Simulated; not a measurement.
# How long does CCSD(T) take for CH5BMg?

CH5BMg has 8 atoms, and is taken here as neutral and with spin multiplicity 1. A run at the CCSD(T)/def2-TZVPP level (164 basis functions) finished in 29 s, on 2 threads of an Arm Neoverse V2. Every run below took under a minute.

Neighbour distances: Mg–B 2.55 Å, B–C 1.57 Å, C–H 1.09 to 1.10 Å, B–H 1.21 Å. Single points, computed with an electronic-structure code. Settings: def2-TZVPP (164 functions). Each one ran with 2 threads of an Arm Neoverse V2.
- PBE-D4: 1.4 s; energy −265.80939 hartree
- r²SCAN-D4: 2.8 s; energy −265.95732 hartree
- B3LYP-D4: 1.9 s; energy −266.07998 hartree
- PBE0-D4: 1.9 s; energy −265.84222 hartree, HOMO–LUMO gap 3.71 eV
- ωB97M-V: 6.5 s; energy −265.97424 hartree
- CCSD(T) (3 frozen orbitals): 29 s; energy −265.61073 hartree, correlation energy −0.55086 hartree

On like hardware and at like settings, r²SCAN-D4 took about 2.0 times as long as PBE-D4, ωB97M-V about 4.7 times and CCSD(T) about 21 times.

The CCSD(T) run was launched with `dft run in.yaml --threads 2 --pin off --events-out ev --progress --plain --max-ram 4352MiB`.

Each time is the wall time of a single run on a host shared with other jobs, which makes it rough. The times of the program are those of a development build of December 2026. Unless noted, its times include a search for a lower state from other starts. The results hold for the settings shown, and need not be converged.
